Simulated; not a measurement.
# Timings for SnSe2: PBE, CCSD(T) and more

SnSe2 has 3 atoms, and is taken here with a charge of −1 and with spin multiplicity 2. A run at the CCSD(T)/def2-SVPD level (114 basis functions) took 20 s, on 2 threads of an Arm Neoverse V2, building on an earlier run.

Neighbour distances: Sn–Se 2.66 Å, Se–Se 2.40 Å. Single points, computed with an electronic-structure code. Settings: unrestricted; no search from other starts; core potential; started from an earlier run. Each one ran with 2 threads of an Arm Neoverse V2.
- PBE-D4 (def2-TZVPD, 170 functions; also forces): 6.5 s; energy −5016.83701 hartree
- r²SCAN-D4 (def2-TZVPD, 170 functions): 14 s; energy −5017.60838 hartree
- PBE0-D4 (def2-TZVPD, 170 functions): 11 s; energy −5016.99204 hartree
- r²SCANh-D4 (def2-TZVPD, 170 functions): 18 s; energy −5017.59029 hartree
- PBE-QIDH (def2-TZVPD, 170 functions; 22 frozen orbitals): 15 s; energy −5016.15213 hartree
- CCSD(T) (def2-SVPD, 114 functions; 22 frozen orbitals): 20 s; energy −5013.15900 hartree, correlation energy −0.59710 hartree

No ratio to PBE-D4/def2-TZVPD is drawn for the higher levels, since the runs differ in settings. The highest filled level lies above zero in at least one run, where the extra charge is then held only by the finite basis.

The CCSD(T)/def2-SVPD run was launched with `dft run in.yaml --threads 2 --pin off --events-out ev --progress --plain --max-ram 4352MiB`.

Each time is the wall time of a single run on a host shared with other jobs, which makes it rough. The times of the program are those of a development build of December 2026. The results hold for the settings shown, and need not be converged.
